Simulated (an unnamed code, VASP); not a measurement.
# GaSi11O23 at 5 levels of theory: results, times and hardware

The system is a supercell of composition GaSi11O23 with a charge of +1 per cell. A run at the HSE06 level (35 atoms, 1×1×1 shifted k mesh) finished in 7.7 s in the unnamed code, on 8 threads of an AMD EPYC 9R45 (Zen 5).

Cell: 35 atoms, edges of 7.454, 7.454 and 10.042 Å, angles of 70.3°, 70.3° and 71.4°, 13.75 Å³ per atom. Single points with forces, run with the unnamed code. Settings: no spin polarisation. Hardware for each run: 8 threads of an AMD EPYC 9R45 (Zen 5).
- LDA (plane waves to 420 eV with PAW (an earlier set); 1×1×1 shifted mesh): 0.96 s; gap 4.74 eV, largest force 0.570 eV/Å
- PBE (plane waves to 420 eV with PAW (an earlier set); 2×2×2 shifted mesh): 2.0 s; gap 4.88 eV, largest force 0.027 eV/Å
- r²SCAN (plane waves to 500 eV with PAW (an earlier set); 1×1×1 shifted mesh): 1.8 s; gap 5.53 eV, largest force 0.495 eV/Å
- HSE06 (plane waves to 420 eV with PAW (an earlier set); 1×1×1 shifted mesh): 7.7 s; gap 6.74 eV, largest force 0.623 eV/Å

No ratio to PBE is drawn for r²SCAN or HSE06, since the runs differ in settings. From LDA to HSE06 the gap goes from 4.74 to 6.74 eV.

Cell: 35 atoms, edges of 7.454, 7.454 and 10.042 Å, angles of 70.3°, 70.3° and 71.4°, 13.75 Å³ per atom. Its atoms' positions may differ from those above. Single points with forces and stress, run with VASP 6.6.1. Settings: plane waves to 520 eV with PAW (Ga_d, O, Si); a 1×1×1 k mesh; no spin polarisation.
- PBE (also fields on a grid): largest force 0.074 eV/Å
- PBE0 (PRECFOCK = Fast): largest force 0.584 eV/Å

The HSE06 run was launched with `dft run input.yaml --threads 8 --pin off --max-ram 18841MiB --backend cpu --events-out ev --progress --plain --runs-dir out`.

Times are wall-clock times, each measured once on a host shared with other jobs, which makes it rough. The times of the unnamed code are those of a development build of December 2026. Gaps lie between the cell's highest filled and lowest empty level on the k mesh. The 1×1×1 mesh is coarse, and a denser one would cost more. Results belong to these settings; their convergence is not shown here.
